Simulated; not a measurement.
# C2HOS: results and run times by method

C2HOS has 5 atoms, and is taken here with a charge of −1 and with spin multiplicity 1. A run at the CCSD(T)/def2-TZVPPD level (182 basis functions) needed 47 s, on 2 threads of an Arm Neoverse V1. Every run below took under a minute.

Neighbour distances: S–O 1.80 Å, C–O 1.26 Å, C–C 1.21 Å, C–H 1.06 Å. Single points, run with an electronic-structure code. Settings: def2-TZVPPD (182 functions). Hardware for each run: 2 threads of an Arm Neoverse V1.

| Method | Energy (hartree) | Correlation energy (hartree) | HOMO–LUMO gap (eV) | Wall time | Notes |
| --- | --- | --- | --- | --- | --- |
| PBE-D4 | −549.89997 | – | – | 2.3 s |  |
| r²SCAN-D4 | −550.12354 | – | – | 4.3 s |  |
| B3LYP-D4 | −550.26571 | – | – | 3.0 s |  |
| PBE0-D4 | −549.92307 | – | 4.13 | 2.9 s |  |
| ωB97M-V | −550.17207 | – | – | 11 s |  |
| CCSD(T) | −549.46636 | −0.76935 | – | 47 s | 8 frozen orbitals |

At the same numerical settings on the same kind of machine, r²SCAN-D4 took about 1.9 times as long as PBE-D4, ωB97M-V about 4.7 times and CCSD(T) about 21 times.

The CCSD(T) run was launched with `dft run in.yaml --threads 2 --pin off --events-out ev --progress --plain --max-ram 4352MiB`.

Times are wall-clock times, each measured once on a host shared with other jobs, which makes it rough. The times of the program are those of a development build of December 2026. Unless noted, its times include a search for a lower state from other starts. Results belong to these settings; their convergence is not shown here.
